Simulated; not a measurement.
# Timings for BaCu16Ga15Se32: PBEsol and HSE06

The system is a supercell of composition BaCu16Ga15Se32. A run at the HSE06 level (64 atoms, 1×1×1 shifted k mesh) needed 1.8 min, on one NVIDIA GB200 GPU and 8 threads of an Arm Neoverse V2. Every run below took under five minutes.

Cell: 64 atoms, edges of 11.140, 11.140 and 11.071 Å, angles of 90°, 21.47 Å³ per atom. Single point with forces, populations and analysis of states, computed with an electronic-structure code. Settings: plane waves to 420 eV with PAW; a 1×1×1 shifted k mesh; spin-polarised; symmetry off. HSE06 took 1.8 min on one NVIDIA GB200 GPU and 8 threads of an Arm Neoverse V2. Result: largest force 0.501 eV/Å.

At one k point in this cell, the results of HSE06 may be off. The forces show that the atoms are well away from equilibrium.

Starting cell: 64 atoms, edges of 11.140, 11.140 and 11.071 Å, angles of 90°, 21.47 Å³ per atom. Its atoms' positions may differ from those above. Relaxation of the atoms, computed with an electronic-structure code. Further output: populations. Settings: plane waves to 420 eV with PAW; a 1×1×1 shifted k mesh; spin-polarised; symmetry off. PBEsol took 24 s on one NVIDIA GB200 GPU and 8 threads of an Arm Neoverse V2. Result: gap 0.05 eV, net moment 0.86 μB.

The HSE06 run was launched with `dft run in.yaml --threads 8 --pin off --max-ram 118750MiB --runs-dir r --events-out ev --progress --plain --backend cuda --devices 0, --max-vram 170GiB`.

Times are wall-clock times, each measured once on a host shared with other jobs, which makes it rough. Other jobs may have used the GPU too. The times of the program are those of a development build of December 2026. With spin, its times can include a search for a lower state. Gaps lie between the cell's highest filled and lowest empty level on the k mesh. Results belong to these settings; their convergence is not shown here.
